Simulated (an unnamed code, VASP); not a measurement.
AlN: results and run times by method

The system is a crystal of composition AlN. A run at the G₀W₀+BSE@PBE level (4 atoms, 4×4×2 k mesh) finished in 44 s in VASP, with 4 MPI ranks on an AMD EPYC 9R45 (Zen 5).

Cell: 4 atoms, space group P6_3mc, edges of 3.113, 3.113 and 4.981 Å, angles of 90°, 90° and 120°, 10.45 Å³ per atom. Single points, computed with VASP 6.6.1. Settings: no spin polarisation.

Method        Basis                      k mesh  Gap (eV)  Lowest direct exciton (eV)  Pressure (GPa)  Largest force (eV/Å)  Wall time  Hardware                                                 Notes
PBE           PAW (Al, N), 520 eV        6×6×4   4.22      –                           3.5             0.130                 13 s       1 MPI rank, AMD EPYC 7R13 (Zen 3)                        also forces and stress
PBEsol        PAW (Al, N), 520 eV        6×6×4   4.15      –                           0.2             0.133                 6.8 s      1 MPI rank, Intel Xeon 6975P-C (Granite Rapids)          also forces and stress
r²SCAN        PAW (Al, N), 520 eV        6×6×4   4.90      –                           −1.3            0.126                 29 s       1 MPI rank, Intel Xeon 6975P-C (Granite Rapids)          also forces and stress
HF            PAW (Al, N), 520 eV        6×6×3   12.37     –                           −2.8            0.074                 14 min     1 MPI rank, Intel Xeon Platinum 8488C (Sapphire Rapids)  also forces and stress
B3LYP         PAW (Al, N), 520 eV        6×6×4   6.19      –                           1.9             0.114                 18 min     1 MPI rank, AMD EPYC (Zen 5)                             also forces and stress
HSE06         PAW (Al, N), 520 eV        6×6×4   5.57      –                           −1.7            0.128                 11 min     1 MPI rank, Intel Xeon 6975P-C (Granite Rapids)          also forces and stress
HSE06         PAW (Al, N), 520 eV        6×6×4   5.57      –                           −1.7            0.128                 13 min     1 × NVIDIA H100 + 1 MPI rank, AMD EPYC 7R13 (Zen 3)      also forces, stress and fields on a grid
HSE06         PAW (Al, N), 520 eV        7×7×4   5.57      –                           −1.7            0.127                 32 min     1 MPI rank, AMD EPYC (Zen 5)                             also forces and stress
PBE0          PAW (Al, N), 520 eV        6×6×4   6.31      –                           −1.7            0.128                 14 min     1 MPI rank, Intel Xeon                                   also forces and stress
G₀W₀@B3LYP    PAW (Al_GW, N_GW), 500 eV  3×3×2   6.63      –                           –               –                     3.2 min    4 MPI ranks, Intel Xeon 6975P-C (Granite Rapids)         204 bands; screening to 160 eV; PRECFOCK = Fast
G₀W₀@PBE      PAW (Al_GW, N_GW), 500 eV  6×6×4   5.90      –                           –               –                     10 min     4 MPI ranks, Intel Xeon 6975P-C (Granite Rapids)         400 bands; screening to 300 eV; PRECFOCK = Low
evGW@LDA      PAW (Al_GW, N_GW), 500 eV  5×5×3   6.55      –                           –               –                     13 min     1 MPI rank, Intel Xeon Platinum 8559C (Emerald Rapids)   182 bands; screening to 150 eV; 4 iterations; PRECFOCK = Fast
G₀W₀+BSE@PBE  PAW (Al_GW, N_GW), 420 eV  4×4×2   5.79      4.97                        –               –                     44 s       4 MPI ranks, AMD EPYC 9R45 (Zen 5)                       208 bands; screening to 160 eV; BSE over 4 filled and 8 empty bands; PRECFOCK = Fast in GW

With matching settings and hardware, r²SCAN took about 4.3 times as long as PBEsol. No ratio to PBEsol is drawn for the other higher levels, because of different hardware or settings or possibly different loads on the hosts. The gap is 1.97 eV wider with B3LYP than with PBE. The 6.63 eV of G₀W₀@B3LYP is a quasiparticle gap; its starting point has 6.26 eV. The exciton of G₀W₀+BSE@PBE is to be compared with that run's direct quasiparticle gap of 5.79 eV. The times of r²SCAN, HF, B3LYP, HSE06 (CPU, 6×6×4 mesh), HSE06 (GPU), HSE06 (CPU, 7×7×4 mesh) and PBE0 include a first step with PBE, which took 5.4 s, 5.0 s, 10 s, 4.6 s, 11 s, 12 s and 7.5 s. Of the 44 s for G₀W₀+BSE@PBE, the GW step itself took 34 s and the BSE step took 3.4 s.

Another cell: 4 atoms, space group P6_3mc, edges of 3.107, 3.107 and 4.979 Å, angles of 90°, 90° and 120°, 10.40 Å³ per atom. Single points, computed with the unnamed code. Settings: no spin polarisation.

Method    Basis                                k mesh   Gap (eV)  Pressure (GPa)  Largest force (eV/Å)  Correlation energy (eV/atom)  Notes
PBE       PAW, 420 eV                          12×12×6  4.23      4.6             0.009                 –                             also forces, stress, bands on a path and fields on a grid
r²SCAN    PAW, 500 eV                          8×8×4    4.88      0.0             0.001                 –                             also forces, stress and analysis of states
HF        PAW, 420 eV                          6×6×4    13.55     −1.5            0.007                 –                             also forces, stress and bands on a path
HSE06     PAW, 420 eV                          6×6×4    5.60      −0.6            0.010                 –                             also forces, stress and bands on a path
RPA@PBE   norm-conserving potentials, 1240 eV  6×6×2    –         –               –                     −6.725                        response to 350 eV, extrapolated
G₀W₀@PBE  PAW, 420 eV                          6×6×4    5.97      –               –                     –                             566 empty bands; screening to 300 eV; contour deformation

No ratio to PBE is drawn for the higher levels, since the runs differ in hardware or settings. The 5.97 eV of G₀W₀@PBE is a quasiparticle gap; its starting point has 4.23 eV.

Starting cell: 4 atoms, space group P6_3mc, edges of 3.113, 3.113 and 4.981 Å, angles of 90°, 90° and 120°, 10.45 Å³ per atom. Relaxations of cell and atoms, computed with VASP 6.6.1. Settings: plane waves to 600 eV with PAW (Al, N); no spin polarisation.

Method  k mesh  Relaxed volume (Å³/atom)  Gap (eV)  Wall time  Hardware
PBE     7×7×5   10.62                     4.06      27 s       1 MPI rank, Intel Xeon Platinum 8375C (Ice Lake)
r²SCAN  7×7×5   10.39                     4.94      2.7 min    1 MPI rank, Intel Xeon Platinum 8375C (Ice Lake)
HSE06   6×6×4   10.36                     5.62      37 min     4 MPI ranks, AMD EPYC 7R13 (Zen 3)

No ratio to PBE is drawn for r²SCAN or HSE06, because of different hardware or settings or possibly different numbers of steps. The cell relaxes to 10.39 Å³ per atom with r²SCAN, against 10.62 with PBE. The time of HSE06 includes a first relaxation with PBE, which took 19 s.

Each step of the G₀W₀+BSE@PBE run was launched with:
    mpirun -np 4 vasp_std > vasp.out

Times are wall-clock times, each measured once on a shared host, where other jobs can slow it. Other jobs may have used the GPU too. The unnamed code was a development build of December 2026. Gaps are read on the k mesh, which can miss the band edges. The 3×3×2 mesh is coarse, and a denser one would cost more. Results belong to these settings; their convergence is not shown here.
